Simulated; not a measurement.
The cost of calculations on SiPH2

SiPH2 has 4 atoms, and is taken here with a charge of +1 and with spin multiplicity 3, which need not be its ground state. A run at the CCSD(T)/def2-QZVPP level (200 basis functions) finished in 44 s, on 4 threads of an Intel Xeon Platinum 8259CL (Cascade Lake).

Neighbour distances: Si–P 2.27 Å, P–H 1.43 Å, Si–H 1.50 Å. Single points, run with an electronic-structure code.

Method    Basis                       Energy (hartree)  Correlation energy (hartree)  Wall time  Hardware                                              Notes
PBE       cc-pVDZ (46 functions)      −631.32496        –                             1.7 s      1 thread, Arm Neoverse V1                             unrestricted
B97M-V    cc-pVDZ (46 functions)      −631.47194        –                             7.0 s      1 thread, Arm Neoverse V1                             unrestricted
r²SCAN    cc-pVDZ (46 functions)      −631.57793        –                             4.3 s      1 thread, Arm Neoverse V1                             unrestricted; also forces
HF        cc-pVDZ (46 functions)      −630.47982        –                             0.78 s     1 thread, Arm Neoverse V1                             unrestricted
B3LYP     cc-pVDZ (46 functions)      −631.67314        –                             2.1 s      1 thread, Arm Neoverse V1                             unrestricted
PBE0      cc-pVDZ (46 functions)      −631.38148        –                             2.4 s      1 thread, Arm Neoverse V1                             unrestricted; also forces
r²SCANh   cc-pVDZ (46 functions)      −631.57475        –                             4.3 s      1 thread, Arm Neoverse V1                             unrestricted
B2PLYP    cc-pVDZ (46 functions)      −631.37538        –                             2.1 s      1 thread, Arm Neoverse V1                             10 frozen orbitals; unrestricted
MP2       cc-pVDZ (46 functions)      −630.64640        −0.17433                      1.4 s      1 thread, Arm Neoverse V1                             no frozen orbitals; restricted open-shell; also forces
RPA@PBE   cc-pVDZ (46 functions)      −630.78821        −0.33200                      2.6 s      1 thread, Arm Neoverse V1                             10 frozen orbitals; unrestricted
CCSD(T)   cc-pVDZ (46 functions)      −630.67871        −0.19889                      4.6 s      1 thread, Arm Neoverse V1                             10 frozen orbitals; unrestricted; also forces
CCSD(T)   def2-TZVPP (112 functions)  −630.73952        −0.24280                      8.5 s      1 × NVIDIA H100 + 2 threads, AMD EPYC 7R13 (Zen 3)    10 frozen orbitals; unrestricted
CCSD(T)   def2-QZVPP (200 functions)  −630.77097        −0.25596                      44 s       4 threads, Intel Xeon Platinum 8259CL (Cascade Lake)  10 frozen orbitals; unrestricted
CCSDT(Q)  cc-pVDZ (46 functions)      −630.68071        −0.20088                      31 s       1 thread, Arm Neoverse V1                             10 frozen orbitals; unrestricted

No ratio to PBE/cc-pVDZ is drawn for the higher levels, because of different hardware or settings or searches for a lower state. CCSDT(Q)/cc-pVDZ lies 2.00 millihartree below CCSD(T)/cc-pVDZ.

The CCSD(T)/def2-QZVPP run was launched with:
    dft run in.yaml --threads 4 --pin off --events-out ev --progress --plain --max-ram 9574MiB

Each time is the wall time of a single run on a shared host, where other jobs can slow it. Other jobs may have used the GPU too. The times of the program are those of a development build of December 2026. Unless noted, its times include a search for a lower state from other starts. The results hold for the settings shown, and need not be converged.
